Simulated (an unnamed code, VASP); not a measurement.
# How long does HSE06 take for Hf8HO15?

The system is a supercell of composition Hf8HO15 with a charge of +1 per cell. A run at the HSE06 level (24 atoms, 1×1×1 shifted k mesh) took 17 s in the unnamed code, on 8 threads of an Intel Xeon 6975P-C (Granite Rapids), building on an earlier run.

Cell: 24 atoms, edges of 7.471, 6.784 and 7.336 Å, angles of 63.8°, 65.7° and 61.7°, 11.83 Å³ per atom. Single points with forces, run with the unnamed code. Settings: a 1×1×1 shifted k mesh; no spin polarisation. Each one ran with 8 threads of an Intel Xeon 6975P-C (Granite Rapids).
- PBE (plane waves to 550 eV with PAW (an earlier set)): 2.2 s; gap 4.50 eV, largest force 0.022 eV/Å
- r²SCAN (plane waves to 500 eV with PAW (an earlier set)): 3.7 s; gap 4.97 eV, largest force 0.121 eV/Å
- HSE06 (plane waves to 420 eV with PAW (an earlier set); started from an earlier run; also populations and analysis of states): 17 s; gap 6.12 eV, largest force 0.209 eV/Å

No ratio to PBE is drawn for r²SCAN or HSE06, since the runs differ in settings. At one k point in this cell, the results of HSE06 may be off.

The cell is the same as above. Single points with forces and stress, computed with VASP 6.6.1. Settings: no spin polarisation.
- PBE (plane waves to 520 eV with PAW (H, Hf_pv, O); 1×1×1 mesh): largest force 0.416 eV/Å
- r²SCAN (plane waves to 580 eV with PAW (H, Hf_pv, O); 1×1×1 shifted mesh; symmetry off): largest force 0.259 eV/Å
- HSE06 (plane waves to 520 eV with PAW (H, Hf_pv, O); 1×1×1 shifted mesh; PRECFOCK = Fast; symmetry off): largest force 0.345 eV/Å

The HSE06 (unnamed code) run was launched with `dft run input.yaml --threads 8 --pin off --max-ram 18841MiB --backend cpu --events-out ev --progress --plain --runs-dir out`.

Times are wall-clock times, each measured once on a host shared with other jobs, which makes it rough. The times of the unnamed code are those of a development build of December 2026. Gaps lie between the cell's highest filled and lowest empty level on the k mesh. The 1×1×1 mesh is coarse, and a denser one would cost more. The results hold for the settings shown, and need not be converged.
